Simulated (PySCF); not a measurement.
# C6H13ClOSi at 2 levels of theory: results, times and hardware

C6H13ClOSi (SMILES [SiH3]C1COCCC(Cl)C1) has 22 atoms, and is taken here as neutral and with spin multiplicity 1. An NMR calculation at the PBE0/pcSseg-1 level (232 basis functions) needed 40 s in PySCF, on 1 thread of an Arm Neoverse V2. Every run below took under a minute.

Neighbour distances include: C–Cl 1.80 Å, Si–C 1.91 Å, C–O 1.41 Å, C–C 1.52 to 1.53 Å. NMR calculation, computed with PySCF 2.14.0 (with in-house routines). Settings: pcSseg-1 (232 functions); density fitting; continuum solvent, acetone. PBE0 took 40 s on 1 thread of an Arm Neoverse V2. Result: mean C shielding 133.6 ppm, mean H shielding 28.62 ppm, HOMO–LUMO gap 7.88 eV.

Another geometry was used too. Neighbour distances include: C–Cl 1.79 Å, Si–C 1.91 Å, C–O 1.41 Å, C–C 1.53 to 1.56 Å. NMR calculation, computed with PySCF 2.14.0 (with in-house routines). Settings: cc-pVDZ (199 functions); density fitting. OLYP took 47 s on 1 thread of an Arm Neoverse V2. Result: mean C shielding 138.6 ppm, mean H shielding 28.62 ppm, HOMO–LUMO gap 5.51 eV.

Times are wall-clock times, each measured once on a host shared with other jobs, which makes it rough. The results hold for the settings shown, and need not be converged.
